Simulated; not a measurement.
How long does r²SCAN take for C4H4F4S?

C4H4F4S (SMILES C=C(SCF)C(F)(F)F) has 13 atoms, and is taken here as neutral and with spin multiplicity 1. A run at the r²SCAN-D4/def2-SVP level (150 basis functions) needed 2.3 s, on 4 threads of an Arm Neoverse V2. Every run below took under ten seconds.

Neighbour distances: C–S 1.77 to 1.83 Å, C–F 1.33 to 1.35 Å, C–C 1.33 to 1.51 Å, C–H 1.07 to 1.09 Å. Single points, run with an electronic-structure code. Each run used 4 threads of an Arm Neoverse V2.

Method     Basis                     Energy (hartree)  Wall time  Notes
r²SCAN-D4  def2-SVP (150 functions)  −951.54107        2.3 s      no search from other starts
HF         STO-3G (53 functions)     −937.24287        0.24 s

No cost ratio is given, since the runs differ in settings.

The r²SCAN-D4/def2-SVP run was launched with:
    dft run input.yaml --threads 4 --pin off --max-ram 7830MiB --events-out events.jsonl --progress --plain --runs-dir runs

Times are wall-clock times, each measured once on a host shared with other jobs, which makes it rough. The times of the program are those of a development build of December 2026. Unless noted, its times include a search for a lower state from other starts. Results belong to these settings; their convergence is not shown here.
